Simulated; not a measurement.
# LiMgN2H2Br: results and run times by method

LiMgN2H2Br has 7 atoms, and is taken here as neutral and with spin multiplicity 1. A run at the r²SCAN-D4/def2-SVP level (97 basis functions) finished in 3.9 s, on 1 thread of an Arm Neoverse V1. Every run below took under ten seconds.

Neighbour distances include: Mg–Br 2.33 Å, Mg–N 2.03 Å, Li–Mg 2.75 Å, N–N 1.23 Å. Single points, run with an electronic-structure code. Hardware for each run: 1 thread of an Arm Neoverse V1.

| Method | Basis | Energy (hartree) | Wall time | Notes |
| --- | --- | --- | --- | --- |
| r²SCAN-D4 | def2-SVP (97 functions) | −2891.95302 | 3.9 s | no search from other starts |
| HF | STO-3G (44 functions) | −2857.89139 | 0.34 s |  |

No cost ratio is given, since the runs differ in settings.

The r²SCAN-D4/def2-SVP run was launched with `dft run input.yaml --threads 1 --pin off --max-ram 2610MiB --events-out events.jsonl --progress --plain --runs-dir runs`.

Each time is the wall time of a single run on a shared host, where other jobs can slow it. The program was a development build of December 2026, and later builds may differ in speed. Unless noted, its times include a search for a lower state from other starts. Results belong to these settings; their convergence is not shown here.
